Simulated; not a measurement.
# The cost of calculations on GeSiNH3Cl

GeSiNH3Cl (SMILES N[Si][GeH][Cl]) has 7 atoms, and is taken here as neutral and with spin multiplicity 2. A run at the r²SCAN-D4/def2-SVP level (97 basis functions) took 3.3 s, on 2 threads of an Arm Neoverse V2. Every run below took under ten seconds.

Neighbour distances include: Ge–Cl 2.24 Å, Ge–Si 2.55 Å, Si–N 1.70 Å, Ge–H 1.73 Å. Single points, run with an electronic-structure code. Settings: unrestricted. Hardware for each run: 2 threads of an Arm Neoverse V2.

| Method | Basis | Energy (hartree) | Wall time | Notes |
| --- | --- | --- | --- | --- |
| r²SCAN-D4 | def2-SVP (97 functions) | −2882.63204 | 3.3 s | no search from other starts |
| HF | STO-3G (44 functions) | −2847.40077 | 0.38 s |  |

No cost ratio is given, since the runs differ in settings.

The r²SCAN-D4/def2-SVP run was launched with `dft run input.yaml --threads 2 --pin off --max-ram 4350MiB --events-out events.jsonl --progress --plain --runs-dir runs`.

Times are wall-clock times, each measured once on a shared host, where other jobs can slow it. The program was a development build of December 2026, and later builds may differ in speed. Unless noted, its times include a search for a lower state from other starts. Results belong to these settings; their convergence is not shown here.
